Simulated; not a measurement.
# LuAl3N4 at 2 levels of theory: results, times and hardware

The system is a crystal of composition LuAl3N4. A run at the r²SCAN level (16 atoms, 6×6×6 k mesh) finished in 1.8 min, on 1 thread of an Intel Xeon at 2.5 GHz (Skylake/Cascade Lake). Every run below took under ten minutes.

Cell: 16 atoms, space group P6_3mc, edges of 6.585, 6.585 and 5.145 Å, angles of 90°, 90° and 120°, 12.08 Å³ per atom. Single points with forces and stress, computed with an electronic-structure code. Settings: a 6×6×6 k mesh; no spin polarisation. Each one ran with 1 thread of an Intel Xeon at 2.5 GHz (Skylake/Cascade Lake).

| Method | Basis | Gap (eV) | Pressure (GPa) | Largest force (eV/Å) | Wall time | Notes |
| --- | --- | --- | --- | --- | --- | --- |
| PBE | PAW, 420 eV | 3.07 | 0.0 | 0.003 | 6.3 min | also bands on a path, DOS and populations |
| r²SCAN | PAW, 500 eV | 3.59 | −4.0 | 0.079 | 1.8 min |  |

No cost ratio is given, since the runs differ in settings.

The r²SCAN run was launched with `dft run input.yaml --threads 1 --pin off --max-ram 2560MiB --backend cpu --events-out ev --progress --plain --runs-dir out`.

Times are wall-clock times, each measured once on a shared host, where other jobs can slow it. The times of the program are those of a development build of December 2026. Gaps are read on the k mesh, which can miss the band edges. Results belong to these settings; their convergence is not shown here.
